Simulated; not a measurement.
# How long does r²SCAN take for HfCo2Zn?

The system is a crystal of composition HfCo2Zn. A relaxation of cell and atoms at the r²SCAN level (4 atoms, 14×14×14 k mesh) took 2.5 min, on 1 thread of an Arm Neoverse V1. Every run below took under five minutes.

Starting cell: 4 atoms, space group Fm-3m, edges of 4.246 Å, angles of 60°, 13.53 Å³ per atom. Relaxations of cell and atoms, run with an electronic-structure code. Settings: a 14×14×14 k mesh; no spin polarisation.

| Method | Basis | Relaxed volume (Å³/atom) | Gap (eV) | Wall time | Hardware |
| --- | --- | --- | --- | --- | --- |
| PBE | PAW, 420 eV | 13.54 | none | 30 s | 1 thread, AMD EPYC 7B13 (Zen 3) |
| r²SCAN | PAW, 500 eV | 13.13 | none | 2.5 min | 1 thread, Arm Neoverse V1 |

No ratio is drawn from the two times, since the runs differ in hardware and settings.

The r²SCAN run was launched with `dft run input.yaml --threads 1 --pin off --max-ram 2560MiB --backend cpu --events-out ev --progress --plain --runs-dir out`.

Each time is the wall time of a single run on a shared host, where other jobs can slow it. The times of the program are those of a development build of December 2026. The results hold for the settings shown, and need not be converged.
